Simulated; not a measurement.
# BeGa35N36H: results and run times by method

The system is a supercell of composition BeGa35N36H with a charge of −1 per cell. A run at the HSE06 level (73 atoms, 1×1×1 shifted k mesh) took 67 s, on one NVIDIA H100 GPU and 4 threads of an AMD EPYC 7R13 (Zen 3), building on an earlier run. Every run below took under five minutes.

Cell: 73 atoms, edges of 9.656, 9.656 and 10.487 Å, angles of 90°, 90° and 120°, 11.60 Å³ per atom. Single points with forces, run with an electronic-structure code. Settings: spin-polarised; total moment held. Each one ran with one NVIDIA H100 GPU and 4 threads of an AMD EPYC 7R13 (Zen 3).

| Method | Basis | k mesh | Gap (eV) | Largest force (eV/Å) | Net moment (μB) | Wall time | Notes |
| --- | --- | --- | --- | --- | --- | --- | --- |
| PBE | PAW (an earlier set), 420 eV | 2×2×2 shifted | none | 0.130 | 1.00 | 20 s | started from an earlier run; also populations, field gradients and analysis of states |
| r²SCAN | PAW (an earlier set), 500 eV | 2×2×2 shifted | none | 0.484 | 1.00 | 8.9 s |  |
| HSE06 | PAW (an earlier set), 420 eV | 1×1×1 shifted | 0.32 | 0.462 | 1.00 | 67 s | started from an earlier run; also populations, field gradients and analysis of states |

No ratio to PBE is drawn for r²SCAN or HSE06, since the runs differ in settings. At one k point in this cell, the results of HSE06 may be off.

Times are wall-clock times, each measured once on a host shared with other jobs, which makes it rough. Other jobs may have used the GPU too. The program was a development build of December 2026, and later builds may differ in speed. With spin, its times can include a search for a lower state. Gaps lie between the cell's highest filled and lowest empty level on the k mesh. The 1×1×1 mesh is coarse, and a denser one would cost more. The results hold for the settings shown, and need not be converged.
